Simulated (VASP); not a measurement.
# Mo at 2 levels of theory: results, times and hardware

The system is a crystal of composition Mo. A run at the r²SCAN level (8 atoms, 4×4×4 k mesh) took 4.1 min in VASP, with 1 MPI rank on an Intel Xeon Platinum 8375C (Ice Lake). Every run below took under five minutes.

Starting cell: 8 atoms, space group Pm-3n, edges of 5.051 Å, angles of 90°, 16.11 Å³ per atom. Relaxation of cell and atoms, computed with VASP 6.6.1. Settings: plane waves to 600 eV with PAW (Mo_sv); a 4×4×4 k mesh; no spin polarisation. PBEsol took 4.1 min with 1 MPI rank on an Intel Xeon Platinum 8488C (Sapphire Rapids). Result: relaxed volume 15.62 Å³/atom, no gap.

The cell is the same as at the start above. Single point, computed with VASP 6.6.1. Settings: plane waves to 520 eV with PAW (Mo_sv); a 4×4×4 k mesh; no spin polarisation. r²SCAN took 4.1 min with 1 MPI rank on an Intel Xeon Platinum 8375C (Ice Lake). Result: no gap, pressure −2.7 GPa.

The time of r²SCAN includes a first step with PBE, which took 60 s.

Each step of the r²SCAN run was launched with `mpirun -np 1 vasp_std > vasp.out`.

Times are wall-clock times, each measured once on a host shared with other jobs, which makes it rough. Results belong to these settings; their convergence is not shown here.
